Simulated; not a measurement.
# Timings for CH2NS: PBE, CCSD(T) and more

CH2NS has 5 atoms, and is taken here with a charge of +1 and with spin multiplicity 1. A run at the CCSD(T)/def2-TZVPP level (132 basis functions) finished in 7.0 s, on 2 threads of an Arm Neoverse V2. Every run below took under ten seconds.

Neighbour distances: C–S 1.70 Å, C–N 1.15 Å, S–H 1.36 Å. Single points, computed with an electronic-structure code. Settings: def2-TZVPP (132 functions). Each run used 2 threads of an Arm Neoverse V2.

| Method | Energy (hartree) | Correlation energy (hartree) | HOMO–LUMO gap (eV) | Wall time | Notes |
| --- | --- | --- | --- | --- | --- |
| PBE-D4 | −491.63488 | – | – | 0.75 s |  |
| r²SCAN-D4 | −491.82952 | – | – | 1.6 s |  |
| B3LYP-D4 | −491.93333 | – | – | 1.1 s |  |
| PBE0-D4 | −491.66100 | – | 8.03 | 1.0 s |  |
| ωB97M-V | −491.85814 | – | – | 3.3 s |  |
| CCSD(T) | −491.25452 | −0.55854 | – | 7.0 s | 7 frozen orbitals |

On like hardware and at like settings, ωB97M-V took about 2.1 times as long as r²SCAN-D4, and CCSD(T) about 4.4 times.

The CCSD(T) run was launched with `dft run in.yaml --threads 2 --pin off --events-out ev --progress --plain --max-ram 4352MiB`.

Each time is the wall time of a single run on a shared host, where other jobs can slow it. The program was a development build of December 2026, and later builds may differ in speed. Unless noted, its times include a search for a lower state from other starts. The results hold for the settings shown, and need not be converged.
